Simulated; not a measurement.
# HS: results and run times by method

HS has 2 atoms, and is taken here with a charge of −1 and with spin multiplicity 5, which need not be its ground state. A run at the CCSDT(Q)/aug-cc-pVDZ level (36 basis functions) finished in 46 s, on 1 thread of an Intel Xeon at 2.5 GHz. Every run below took under five minutes.

No bond of normal length joins S and H, which come within 1.95 Å. Single points, computed with an electronic-structure code. Settings: aug-cc-pVDZ (36 functions). Each run used 1 thread of an Intel Xeon at 2.5 GHz.

| Method | Energy (hartree) | Correlation energy (hartree) | Wall time | Notes |
| --- | --- | --- | --- | --- |
| BLYP | −398.54589 | – | 11 s | unrestricted |
| PBE | −398.37637 | – | 10 s | unrestricted |
| r²SCAN | −398.51995 | – | 19 s | unrestricted; also forces |
| HF | −397.91040 | – | 6.5 s | unrestricted |
| B3LYP | −398.56974 | – | 13 s | unrestricted |
| PBE0 | −398.40974 | – | 14 s | unrestricted; also forces |
| ωB97M-V | −398.50783 | – | 12 s | unrestricted; also forces |
| B2PLYP | −398.40857 | – | 13 s | 5 frozen orbitals; unrestricted |
| MP2 | −398.01278 | −0.10814 | 2.1 s | 5 frozen orbitals; restricted open-shell; no search from other starts |
| RPA@PBE | −398.12141 | −0.22222 | 30 s | 5 frozen orbitals; unrestricted |
| MRCISD+Q(8,11) | −398.03832 | – | 79 s | frozen core; restricted open-shell |
| CCSD(T) | −398.03962 | −0.12921 | 37 s | 5 frozen orbitals; unrestricted; also forces |
| CCSDT(Q) | −398.04075 | −0.13035 | 46 s | 5 frozen orbitals; unrestricted |

No ratio to PBE is drawn for the higher levels, because of different settings or searches for a lower state. The highest filled level lies above zero in at least one run, where the extra charge is then held only by the finite basis. CCSDT(Q) lies 1.13 millihartree below CCSD(T). The T1 diagnostic reaches 0.058, so coupled cluster is less dependable here than usual. A busy host probably lengthened several of these runs.

The CCSDT(Q) run was launched with `dft run in.yaml --threads 1 --pin off --events-out ev --progress --plain --max-ram 2393MiB`.

Each time is the wall time of a single run on a shared host, where other jobs can slow it. The times of the program are those of a development build of December 2026. Unless noted, its times include a search for a lower state from other starts. The results hold for the settings shown, and need not be converged.
